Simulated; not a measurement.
# What HF and r²SCAN cost for C5H6B2O

C5H6B2O (SMILES BC1=C(C=O)C=CB1) has 14 atoms, and is taken here as neutral and with spin multiplicity 1. A run at the r²SCAN-D4/def2-SVP level (142 basis functions) needed 2.7 s, on 2 threads of an Intel Xeon Platinum 8488C (Sapphire Rapids). Every run below took under ten seconds.

Neighbour distances include: C–O 1.21 Å, C–C 1.34 to 1.49 Å, B–C 1.52 to 1.62 Å, C–H 1.08 to 1.11 Å. Single points, computed with an electronic-structure code. Each run used 2 threads of an Intel Xeon Platinum 8488C (Sapphire Rapids).
- r²SCAN-D4 (def2-SVP, 142 functions; no search from other starts): 2.7 s; energy −318.54303 hartree, HOMO–LUMO gap 1.79 eV
- HF (STO-3G, 46 functions): 0.30 s; energy −312.99069 hartree

No cost ratio is given, since the runs differ in settings.

The r²SCAN-D4/def2-SVP run was launched with `dft run input.yaml --threads 2 --pin off --max-ram 5220MiB --events-out events.jsonl --progress --plain --runs-dir runs`.

Each time is the wall time of a single run on a host shared with other jobs, which makes it rough. The program was a development build of December 2026, and later builds may differ in speed. Unless noted, its times include a search for a lower state from other starts. Results belong to these settings; their convergence is not shown here.
